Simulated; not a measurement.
# What r²SCANh and HSE06 cost for AlSiPNH7O

AlSiPNH7O has 12 atoms, and is taken here with a charge of −1 and with spin multiplicity 2. A run at the HSE06-D4/def2-mTZVPP level (159 basis functions) needed 11 s, on 4 threads of an Arm Neoverse V1. Every run below took under five minutes.

Neighbour distances include: Al–P 2.32 Å, Si–O 1.62 Å, Al–O 1.69 Å, Al–N 1.76 Å. Single point, run with an electronic-structure code. Settings: def2-mTZVPP (159 functions); unrestricted. HSE06-D4 took 11 s on 4 threads of an Arm Neoverse V1. Result: energy −1007.10171 hartree.

Another geometry was used too. Neighbour distances include: Al–P 2.34 Å, Si–O 1.61 Å, Al–O 1.75 Å, Al–N 1.78 Å. The geometry need not be a minimum. Single point with forces, computed with an electronic-structure code. Settings: def2-TZVPD (269 functions); unrestricted. r²SCANh-D3(BJ)-ATM took 1.9 min on 4 threads of an Arm Neoverse V1. Result: energy −1007.51954 hartree.

The HSE06-D4/def2-mTZVPP run was launched with `dft run in.yaml --threads 4 --pin off --events-out ev --progress --plain --max-ram 10444MiB`.

Times are wall-clock times, each measured once on a shared host, where other jobs can slow it. The times of the program are those of a development build of December 2026. Unless noted, its times include a search for a lower state from other starts. Results belong to these settings; their convergence is not shown here.
